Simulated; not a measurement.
# The cost of calculations on CH2GeN

CH2GeN has 5 atoms, and is taken here with a charge of −1 and with spin multiplicity 1. A run at the r²SCAN-D4/def2-SVPD level (94 basis functions) took 1.4 s, on 2 threads of an Arm Neoverse V1. Every run below took under ten seconds.

Neighbour distances: Ge–N 1.71 Å, C–N 1.27 Å, C–H 1.15 Å. No bond of normal length joins CHGeN and H, which come within 1.96 Å. Single points, run with an electronic-structure code. Each one ran with 2 threads of an Arm Neoverse V1.

| Method | Basis | Energy (hartree) | Wall time | Notes |
| --- | --- | --- | --- | --- |
| r²SCAN-D4 | def2-SVPD (94 functions) | −2170.60969 | 1.4 s | no search from other starts |
| HF | STO-3G (30 functions) | −2143.74385 | 0.12 s |  |

No cost ratio is given, since the runs differ in settings.

The r²SCAN-D4/def2-SVPD run was launched with `dft run input.yaml --threads 2 --pin off --max-ram 4350MiB --events-out events.jsonl --progress --plain --runs-dir runs`.

Times are wall-clock times, each measured once on a shared host, where other jobs can slow it. The times of the program are those of a development build of December 2026. Unless noted, its times include a search for a lower state from other starts. The results hold for the settings shown, and need not be converged.
